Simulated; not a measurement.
# The cost of calculations on Li3Br4

Li3Br4 has 7 atoms, and is taken here as neutral and with spin multiplicity 2. A run at the RPA@PBE/def2-TZVP level (234 basis functions) finished in 53 s, on 4 threads of an Arm Neoverse V1, building on an earlier run.

Neighbour distances: Br–Br 2.96 Å, Li–Br 2.37 to 2.65 Å, Li–Li 2.78 Å. Single points, run with an electronic-structure code. Settings: def2-TZVP (234 functions); unrestricted; no search from other starts; started from an earlier run. Hardware for each run: 4 threads of an Arm Neoverse V1.

| Method | Energy (hartree) | Correlation energy (hartree) | Dipole (D) | Wall time | Notes |
| --- | --- | --- | --- | --- | --- |
| PBE-D4 | −10317.91774 | – | 4.53 | 27 s | also forces |
| r²SCAN-D4 | −10319.46503 | – | – | 25 s |  |
| LC-ωPBE | −10318.06495 | – | – | 16 s |  |
| PBE0-D4 | −10318.28954 | – | – | 22 s |  |
| MP2 | −10313.59539 | −1.22356 | – | 20 s | 36 frozen orbitals |
| RPA@PBE | −10314.18320 | −1.87812 | – | 53 s | 36 frozen orbitals |

No ratio to PBE-D4 is drawn for the higher levels, since the runs differ in settings.

The RPA@PBE run was launched with `dft run in.yaml --threads 4 --pin off --events-out ev --progress --plain --max-ram 4787MiB`.

Times are wall-clock times, each measured once on a shared host, where other jobs can slow it. The program was a development build of December 2026, and later builds may differ in speed. The results hold for the settings shown, and need not be converged.
